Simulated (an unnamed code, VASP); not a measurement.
# The cost of calculations on LuOI

The system is a crystal of composition LuOI. A relaxation of cell and atoms at the r²SCAN+rVV10 level (6 atoms, 6×6×4 k mesh) needed 3.4 min in the unnamed code, on 2 threads of an Arm Neoverse V1.

Starting cell: 6 atoms, space group Pmmn, edges of 3.828, 4.092 and 9.696 Å, angles of 90°, 25.31 Å³ per atom. Relaxation of cell and atoms, computed with the unnamed code. Further output: fields on a grid. Settings: plane waves to 500 eV with PAW; a 6×6×4 k mesh; no spin polarisation. r²SCAN+rVV10 took 3.4 min on 2 threads of an Arm Neoverse V1. Result: relaxed volume 25.33 Å³/atom, gap 3.64 eV.

The cell is the same as at the start above. Single point with forces and stress, computed with VASP 6.6.1. Settings: plane waves to 600 eV with PAW (I, Lu, O); a 6×6×2 k mesh; no spin polarisation; PBEsol. Result: gap 3.20 eV, pressure 0.4 GPa, largest force 0.087 eV/Å.

The r²SCAN+rVV10 run was launched with `dft run input.yaml --threads 2 --pin off --max-ram 2211MiB --backend cpu --events-out ev --progress --plain --runs-dir out`.

Each time is the wall time of a single run on a shared host, where other jobs can slow it. The unnamed code was a development build of December 2026, and later builds may differ in speed. Gaps are read on the k mesh, which can miss the band edges. Results belong to these settings; their convergence is not shown here.
